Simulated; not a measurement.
Timings for WHO3Cl: BLYP, CCSD(T) and more

WHO3Cl (SMILES [O]=[W](=[O])([OH])[Cl]) has 6 atoms, and is taken here as neutral and with spin multiplicity 1. A run at the CCSD(T)/def2-TZVPP level (205 basis functions) needed 1.8 min, on 4 threads of an Arm Neoverse V2. Every run below took under five minutes.

Neighbour distances: W–Cl 2.27 Å, W–O 1.70 to 1.87 Å, O–H 0.96 Å. Single points, run with an electronic-structure code. Each one ran with 4 threads of an Arm Neoverse V2.

Method      Basis                         Energy (hartree)  Correlation energy (hartree)  HOMO–LUMO gap (eV)  Dipole (D)  Wall time  Notes
BLYP-D4     def2-TZVPP (205 functions)    −753.90967        –                             4.59                –           1.6 s      core potential
revPBE-D4   def2-TZVPP (205 functions)    −753.86388        –                             4.63                –           1.6 s      core potential
B97M-V      def2-TZVPP (205 functions)    −753.73101        –                             5.18                –           6.5 s      core potential
r²SCAN-D4   def2-TZVPP (205 functions)    −753.83048        –                             5.05                3.16        3.6 s      core potential; also forces
HSE06-D4    def2-TZVPP (205 functions)    −753.49670        –                             6.18                –           1.9 s      core potential
PBE0-D4     def2-TZVPP (205 functions)    −753.51436        –                             6.97                –           1.8 s      core potential
r²SCANh-D4  def2-TZVPP (205 functions)    −753.77921        –                             5.94                –           3.7 s      core potential
B2PLYP      def2-TZVPP (205 functions)    −753.54245        –                             –                   –           3.7 s      8 frozen orbitals; core potential
MP2         x2c-TZVPPall (246 functions)  −16828.36316      −1.59339                      –                   –           7.5 s      31 frozen orbitals
RPA@PBE     def2-TZVPP (205 functions)    −753.29018        −2.03027                      –                   –           4.2 s      8 frozen orbitals; core potential
CCSD(T)     def2-TZVPP (205 functions)    −752.79253        −1.44231                      –                   –           1.8 min    8 frozen orbitals; core potential

With matching settings and hardware, B2PLYP/def2-TZVPP took about 2.2 times as long as BLYP-D4/def2-TZVPP, RPA@PBE/def2-TZVPP about 2.5 times and CCSD(T)/def2-TZVPP about 66 times. No ratio to BLYP-D4/def2-TZVPP is drawn for r²SCAN-D4/def2-TZVPP or MP2/x2c-TZVPPall, since the runs differ in settings.

The CCSD(T)/def2-TZVPP run was launched with:
    dft run in.yaml --threads 4 --pin off --events-out ev --progress --plain --max-ram 10444MiB

Times are wall-clock times, each measured once on a shared host, where other jobs can slow it. The times of the program are those of a development build of December 2026. Unless noted, its times include a search for a lower state from other starts. The results hold for the settings shown, and need not be converged.
